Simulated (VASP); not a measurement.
# SrTiO3: results and run times by method

The system is a periodic cell of composition SrTiO3. A run at the HSE06 level (40 atoms, 1×1×1 k mesh) finished in 12 min in VASP, with 1 MPI rank on an Intel Xeon (Emerald Rapids).

Cell: 40 atoms, edges of 7.787 Å, angles of 90°, 11.80 Å³ per atom. Single points with forces, stress and fields on a grid, run with VASP 6.6.1. Settings: no spin polarisation.
- PBEsol (plane waves to 600 eV with PAW (O, Sr_sv, Ti_sv); 1×1×1 shifted mesh; symmetry off): 29 min with 1 MPI rank on a virtual AMD Turin; gap 2.75 eV, pressure 0.5 GPa, largest force 0.148 eV/Å
- HSE06 (plane waves to 520 eV with PAW (O, Sr_sv, Ti_sv); 1×1×1 mesh; PRECFOCK = Fast): 12 min with 1 MPI rank on an Intel Xeon (Emerald Rapids); gap 3.49 eV, pressure 2.5 GPa, largest force 1.966 eV/Å

No cost ratio is given, since the runs differ in hardware and settings. The time of HSE06 includes a first step with PBE, which took 2.4 min. A busy host probably lengthened the run of PBEsol.

Each step of the HSE06 run was launched with `mpirun -np 1 vasp_gam > vasp.out`.

Each time is the wall time of a single run on a host shared with other jobs, which makes it rough. Gaps are read on the k mesh, which can miss the band edges. The 1×1×1 mesh is coarse, and a denser one would cost more. Results belong to these settings; their convergence is not shown here.
